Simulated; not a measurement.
ScSiN2H7O: results and run times by method

ScSiN2H7O (SMILES [NH2][Sc]([NH2])[O][SiH3]) has 12 atoms, and is taken here as neutral and with spin multiplicity 1. A run at the CCSD(T)/def2-TZVPP level (297 basis functions) took 4.5 min, on 4 threads of an Intel Xeon Platinum 8259CL (Cascade Lake). Every run below took under five minutes.

Neighbour distances include: Sc–O 1.91 Å, Sc–N 1.99 Å, Si–O 1.62 Å, Si–H 1.49 Å. Single points, run with an electronic-structure code. Each run used 4 threads of an Intel Xeon Platinum 8259CL (Cascade Lake).

Method      Basis                       Energy (hartree)  Correlation energy (hartree)  HOMO–LUMO gap (eV)  Dipole (D)  Wall time  Notes
LDA         def2-TZVPP (297 functions)  −1234.84135       –                             3.35                –           1.9 s
revPBE-D4   def2-TZVPP (297 functions)  −1239.21592       –                             3.46                –           2.8 s
B97M-V      def2-TZVPP (297 functions)  −1239.10694       –                             3.79                –           11 s
r²SCAN-D4   def2-TZVPP (297 functions)  −1239.26242       –                             3.98                2.00        6.0 s      also forces
HSE06-D4    def2-TZVPP (297 functions)  −1238.87090       –                             4.82                –           5.0 s
PBE0-D4     def2-TZVPP (297 functions)  −1238.89582       –                             5.59                –           4.7 s
r²SCANh-D4  def2-TZVPP (297 functions)  −1239.24195       –                             4.79                –           6.5 s
B2PLYP      def2-TZVPP (297 functions)  −1239.00487       –                             –                   –           11 s       13 frozen orbitals
MP2         def2-QZVPP (544 functions)  −1238.06521       −1.20229                      –                   –           29 s       13 frozen orbitals
RPA@PBE     def2-TZVPP (297 functions)  −1238.51722       −1.78436                      –                   –           8.0 s      13 frozen orbitals
CCSD(T)     def2-TZVPP (297 functions)  −1238.01761       −1.18718                      –                   –           4.5 min    13 frozen orbitals

On like hardware and at like settings, B2PLYP/def2-TZVPP took about 5.5 times as long as LDA/def2-TZVPP, RPA@PBE/def2-TZVPP about 4.2 times and CCSD(T)/def2-TZVPP about 140 times. No ratio to LDA/def2-TZVPP is drawn for r²SCAN-D4/def2-TZVPP or MP2/def2-QZVPP, since the runs differ in settings.

The CCSD(T)/def2-TZVPP run was launched with:
    dft run in.yaml --threads 4 --pin off --events-out ev --progress --plain --max-ram 11315MiB

Times are wall-clock times, each measured once on a shared host, where other jobs can slow it. The times of the program are those of a development build of December 2026. Unless noted, its times include a search for a lower state from other starts. Results belong to these settings; their convergence is not shown here.
